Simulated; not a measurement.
# CHSiZn at 2 levels of theory: results, times and hardware

CHSiZn (SMILES [CH]1=[Si+][Zn]1) has 4 atoms, and is taken here with a charge of +1 and with spin multiplicity 1. A run at the r²SCAN-D4/def2-SVP level (68 basis functions) finished in 1.7 s, on 1 thread of an Arm Neoverse V2. Every run below took under ten seconds.

Neighbour distances: Zn–Si 2.80 Å, Zn–C 1.94 Å, Si–C 1.77 Å, C–H 1.08 Å. Single points, run with an electronic-structure code. Hardware for each run: 1 thread of an Arm Neoverse V2.
- r²SCAN-D4 (def2-SVP, 68 functions; no search from other starts): 1.7 s; energy −2106.76558 hartree
- HF (STO-3G, 33 functions): 0.91 s; energy −2080.63818 hartree

No ratio is drawn from the two times, since the runs differ in settings.

The r²SCAN-D4/def2-SVP run was launched with `dft run input.yaml --threads 1 --pin off --max-ram 2610MiB --events-out events.jsonl --progress --plain --runs-dir runs`.

Times are wall-clock times, each measured once on a shared host, where other jobs can slow it. The program was a development build of December 2026, and later builds may differ in speed. Unless noted, its times include a search for a lower state from other starts. Results belong to these settings; their convergence is not shown here.
